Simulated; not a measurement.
# CH2AuN: results and run times by method

CH2AuN (SMILES C#[N+][AuH-]) has 5 atoms, and is taken here as neutral and with spin multiplicity 1. A run at the CCSD(T)/def2-TZVPP level (146 basis functions) took 17 s, on 1 thread of an Arm Neoverse V2. Every run below took under a minute.

Neighbour distances: Au–N 2.12 Å, C–N 1.15 Å, Au–H 1.58 Å, C–H 1.08 Å. Single points, computed with an electronic-structure code. Settings: core potential. Hardware for each run: 1 thread of an Arm Neoverse V2.
- PBE0 (def2-TZVPD, 135 functions; also forces): 4.5 s; energy −229.69438 hartree, HOMO–LUMO gap 5.39 eV, dipole 6.76 D
- CCSD(T) (def2-TZVPP, 146 functions; 2 frozen orbitals): 17 s; energy −229.28418 hartree, correlation energy −0.99702 hartree

No ratio is drawn from the two times, since the runs differ in settings.

The CCSD(T)/def2-TZVPP run was launched with `dft run input.yaml --threads 1 --pin off --max-ram 2610MiB --events-out events.jsonl --progress --plain --runs-dir runs`.

Each time is the wall time of a single run on a shared host, where other jobs can slow it. The program was a development build of December 2026, and later builds may differ in speed. Unless noted, its times include a search for a lower state from other starts. Results belong to these settings; their convergence is not shown here.
